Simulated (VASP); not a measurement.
# Timings for RaSe: PBE, HSE06 and more

The system is a crystal of composition RaSe. A run at the HSE06 level (2 atoms, 4×4×4 k mesh) took 8.8 min in VASP, with 1 MPI rank on an AMD EPYC (Zen 5).

Cell: 2 atoms, space group P-6m2, edges of 4.656, 4.656 and 4.249 Å, angles of 90°, 90° and 120°, 39.89 Å³ per atom. Single points with forces and stress, computed with VASP 6.6.1. Settings: no spin polarisation.

| Method | Basis | k mesh | Gap (eV) | Pressure (GPa) | Wall time | Hardware | Notes |
| --- | --- | --- | --- | --- | --- | --- | --- |
| PBE | PAW (Ra_sv, Se), 500 eV | 6×6×6 | 1.69 | 0.0 | 20 s | 1 MPI rank, Intel Xeon |  |
| r²SCAN | PAW (Ra_sv, Se), 550 eV | 6×6×6 | 2.15 | −0.2 | 89 s | 1 MPI rank, Intel Xeon | also fields on a grid |
| HSE06 | PAW (Ra_sv, Se), 400 eV | 4×4×4 | 2.53 | −0.6 | 8.8 min | 1 MPI rank, AMD EPYC (Zen 5) | also fields on a grid |

No ratio to PBE is drawn for r²SCAN or HSE06, since the runs differ in hardware or settings. The times of r²SCAN and HSE06 include a first step with PBE, which took 22 s and 10 s.

Each step of the HSE06 run was launched with `mpirun -np 1 vasp_std > vasp.out`.

Times are wall-clock times, each measured once on a host shared with other jobs, which makes it rough. Gaps are read on the k mesh, which can miss the band edges. Results belong to these settings; their convergence is not shown here.
